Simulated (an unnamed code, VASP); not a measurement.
# LiTaO3: results and run times by method

The system is a crystal of composition LiTaO3. A run at the G₀W₀@PBE level (10 atoms, 4×4×4 k mesh) needed 12 s in the unnamed code, on one NVIDIA H100 GPU and 2 threads of an AMD EPYC 7R13 (Zen 3).

Cell: 10 atoms, space group R3c, edges of 5.474 Å, angles of 56.2°, 10.57 Å³ per atom. Single points, computed with the unnamed code. Settings: no spin polarisation.

| Method | Basis | k mesh | Gap (eV) | Pressure (GPa) | Largest force (eV/Å) | Wall time | Hardware | Notes |
| --- | --- | --- | --- | --- | --- | --- | --- | --- |
| PBE | PAW, 420 eV | 6×6×6 | 3.91 | 5.2 | 0.216 | 11 s | 2 threads, AMD EPYC 7R13 (Zen 3) | also forces, stress and bands on a path |
| r²SCAN | PAW, 500 eV | 6×6×6 | 4.35 | −0.1 | 0.068 | 12 s | 2 threads, AMD EPYC 7R13 (Zen 3) | also forces, stress and bands on a path |
| HSE06 | PAW, 420 eV | 4×4×4 | 5.43 | −1.2 | 0.065 | 48 s | 1 × NVIDIA H100 + 2 threads, AMD EPYC 7R13 (Zen 3) | also forces, stress and bands on a path |
| PBE0 | PAW, 420 eV | 4×4×4 | 6.19 | −1.2 | 0.060 | 38 s | 1 × NVIDIA H100 + 2 threads, AMD EPYC 7R13 (Zen 3) | also forces, stress and bands on a path |
| G₀W₀@PBE | PAW, 420 eV | 4×4×4 | 5.37 | – | – | 12 s | 1 × NVIDIA H100 + 2 threads, AMD EPYC 7R13 (Zen 3) | 204 empty bands; screening to 90 eV; contour deformation |

No ratio to PBE is drawn for the higher levels, since the runs differ in hardware or settings. The 5.37 eV of G₀W₀@PBE is a quasiparticle gap; its starting point has 3.93 eV.

Starting cell: 10 atoms, space group R3c, edges of 5.474 Å, angles of 56.2°, 10.57 Å³ per atom. Relaxations of cell and atoms, computed with VASP 6.6.1. Settings: a 6×6×6 k mesh; no spin polarisation.

| Method | Basis | Relaxed volume (Å³/atom) | Gap (eV) |
| --- | --- | --- | --- |
| PBE-D3(BJ) | PAW (Li_sv, O, Ta_pv), 600 eV | 10.54 | 3.80 |
| r²SCAN | PAW (Li_sv, O, Ta_pv), 830 eV | 10.53 | 4.28 |

Each step of the r²SCAN (VASP) run was launched with `mpirun -np 4 vasp_std > vasp.out`.

Times are wall-clock times, each measured once on a shared host, where other jobs can slow it. Other jobs may have used the GPU too. The unnamed code was a development build of December 2026, and later builds may differ in speed. Gaps are read on the k mesh, which can miss the band edges. The results hold for the settings shown, and need not be converged.
